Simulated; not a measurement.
# GeSiCl: results and run times by method

GeSiCl has 3 atoms, and is taken here as neutral and with spin multiplicity 4, which need not be its ground state. A run at the CCSDT(Q)/cc-pVDZ level (63 basis functions) finished in 73 s, on 1 thread of an Arm Neoverse V1. Every run below took under five minutes.

Neighbour distances: Ge–Cl 2.42 Å, Ge–Si 2.37 Å, Si–Cl 2.27 Å. Single points, run with an electronic-structure code. Settings: cc-pVDZ (63 functions); unrestricted. Each run used 1 thread of an Arm Neoverse V1.

| Method | Energy (hartree) | Correlation energy (hartree) | Dipole (D) | Wall time | Notes |
| --- | --- | --- | --- | --- | --- |
| PBE | −2825.94625 | – | – | 9.0 s |  |
| r²SCAN | −2826.52275 | – | 0.65 | 23 s | also forces |
| HF | −2823.71826 | – | – | 4.3 s |  |
| B3LYP | −2826.66457 | – | – | 4.5 s |  |
| BHLYP | −2826.57014 | – | – | 12 s |  |
| r²SCAN0 | −2826.49873 | – | – | 11 s |  |
| B2PLYP | −2825.89898 | – | – | 15 s | 24 frozen orbitals |
| RPA@PBE | −2824.13861 | −0.45424 | – | 16 s | 24 frozen orbitals |
| CCSD(T) | −2824.01771 | −0.29945 | – | 23 s | 24 frozen orbitals; also forces |
| CCSDT(Q) | −2824.01988 | −0.30162 | – | 73 s | 24 frozen orbitals |

No ratio to PBE is drawn for the higher levels, because of different settings or searches for a lower state. CCSDT(Q) lies 2.17 millihartree below CCSD(T).

The CCSDT(Q) run was launched with `dft run in.yaml --threads 1 --pin off --events-out ev --progress --plain --max-ram 2393MiB`.

Times are wall-clock times, each measured once on a shared host, where other jobs can slow it. The times of the program are those of a development build of December 2026. Unless noted, its times include a search for a lower state from other starts. The results hold for the settings shown, and need not be converged.
